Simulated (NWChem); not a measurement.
Timings for C3H5N: TPSS, PBE0 and more

C3H5N (SMILES [N]C1CC1) has 9 atoms, and is taken here as neutral and with spin multiplicity 3, which need not be its ground state. A run at the PBE0/def2-SVP level (81 basis functions) needed 69 s in NWChem, on 1 thread of an Intel Xeon Platinum 8488C (Sapphire Rapids).

Neighbour distances: C–N 1.31 Å, C–C 1.48 to 1.55 Å, C–H 1.08 to 1.10 Å. Single points with forces, run with NWChem 7.3.0. Settings: unrestricted. Each run used 1 thread of an Intel Xeon Platinum 8488C (Sapphire Rapids).

Method  Basis                    Energy (hartree)  Dipole (D)  Wall time
TPSS    3-21G (46 functions)     −171.01426        2.66        48 s
HF      def2-SVP (81 functions)  −170.73702        2.46        16 s
PBE0    def2-SVP (81 functions)  −171.60785        –           69 s

No ratio to TPSS/3-21G is drawn for PBE0/def2-SVP, since the runs differ in settings.

The PBE0/def2-SVP run was launched with:
    nwchem job.nw > job.out

Each time is the wall time of a single run on a host shared with other jobs, which makes it rough. Results belong to these settings; their convergence is not shown here.
